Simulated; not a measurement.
# The cost of calculations on CHNO2S

CHNO2S (SMILES C#N.O=S=O) has 6 atoms, and is taken here as neutral and with spin multiplicity 1. A run at the CCSD(T)/def2-TZVPPD level (222 basis functions) took 83 s, on 4 threads of an Arm Neoverse V1. Every run below took under five minutes.

Neighbour distances: S–O 1.43 Å, C–N 1.14 Å, C–H 1.07 Å. No bond of normal length joins CHN and SO2, which come within 2.98 Å. Single points, run with an electronic-structure code. Hardware for each run: 4 threads of an Arm Neoverse V1.

| Method | Basis | Energy (hartree) | Correlation energy (hartree) | HOMO–LUMO gap (eV) | Wall time | Notes |
| --- | --- | --- | --- | --- | --- | --- |
| BLYP-D4 | def2-TZVPPD (222 functions) | −642.16541 | – | – | 1.7 s |  |
| PBE-D4 | def2-TZVPPD (222 functions) | −641.75992 | – | – | 1.6 s |  |
| B97M-V | def2-TZVPPD (222 functions) | −642.01847 | – | – | 6.0 s |  |
| r²SCAN-D4 | def2-TZVPPD (222 functions) | −642.02846 | – | – | 2.8 s |  |
| HF | STO-3G (30 functions) | −632.28322 | – | – | 0.10 s |  |
| HSE06-D4 | def2-TZVPPD (222 functions) | −641.74976 | – | – | 2.1 s |  |
| PBE0-D4 | def2-TZVPPD (222 functions) | −641.76804 | – | 6.24 | 2.0 s |  |
| ωB97M-V | def2-TZVPPD (222 functions) | −642.09694 | – | – | 6.0 s |  |
| B2PLYP | def2-TZVPPD (222 functions) | −641.89922 | – | – | 4.2 s | 9 frozen orbitals |
| MP2 | def2-QZVPPD (370 functions) | −641.32099 | −1.07622 | – | 11 s | 9 frozen orbitals |
| CCSD(T) | def2-TZVPPD (222 functions) | −641.27564 | −1.05360 | – | 83 s | 9 frozen orbitals |

At the same numerical settings on the same kind of machine, ωB97M-V/def2-TZVPPD took about 3.9 times as long as PBE-D4/def2-TZVPPD, B2PLYP/def2-TZVPPD about 2.7 times and CCSD(T)/def2-TZVPPD about 53 times. No ratio to PBE-D4/def2-TZVPPD is drawn for MP2/def2-QZVPPD, since the runs differ in settings.

The CCSD(T)/def2-TZVPPD run was launched with `dft run in.yaml --threads 4 --pin off --events-out ev --progress --plain --max-ram 9574MiB`.

Each time is the wall time of a single run on a host shared with other jobs, which makes it rough. The program was a development build of December 2026, and later builds may differ in speed. Unless noted, its times include a search for a lower state from other starts. The results hold for the settings shown, and need not be converged.
